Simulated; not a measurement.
How long does CCSD(T) take for CH4FSi?

CH4FSi has 7 atoms, and is taken here with a charge of −1 and with spin multiplicity 1. A run at the CCSD(T)/def2-TZVPPD level (193 basis functions) took 50 s, on 2 threads of an Arm Neoverse V1. Every run below took under a minute.

Neighbour distances: Si–C 1.63 Å, F–H 0.96 Å, C–H 1.08 Å, H–H 0.76 Å. No bond of normal length joins CHSi, HF and H2, which come within 2.25 Å. Single points, computed with an electronic-structure code. Settings: def2-TZVPPD (193 functions). Each one ran with 2 threads of an Arm Neoverse V1.

Method     Energy (hartree)  Correlation energy (hartree)  HOMO–LUMO gap (eV)  Wall time  Notes
PBE-D4     −429.55337        –                             –                   2.0 s
r²SCAN-D4  −429.74964        –                             –                   3.9 s
B3LYP-D4   −429.88421        –                             –                   3.0 s
PBE0-D4    −429.57409        –                             5.13                2.6 s
ωB97M-V    −429.76877        –                             –                   8.5 s
CCSD(T)    −429.17013        −0.64982                      –                   50 s       7 frozen orbitals

At the same numerical settings on the same kind of machine, r²SCAN-D4 took about 2.0 times as long as PBE-D4, ωB97M-V about 4.3 times and CCSD(T) about 25 times.

The CCSD(T) run was launched with:
    dft run in.yaml --threads 2 --pin off --events-out ev --progress --plain --max-ram 4352MiB

Times are wall-clock times, each measured once on a host shared with other jobs, which makes it rough. The program was a development build of December 2026, and later builds may differ in speed. Unless noted, its times include a search for a lower state from other starts. Results belong to these settings; their convergence is not shown here.
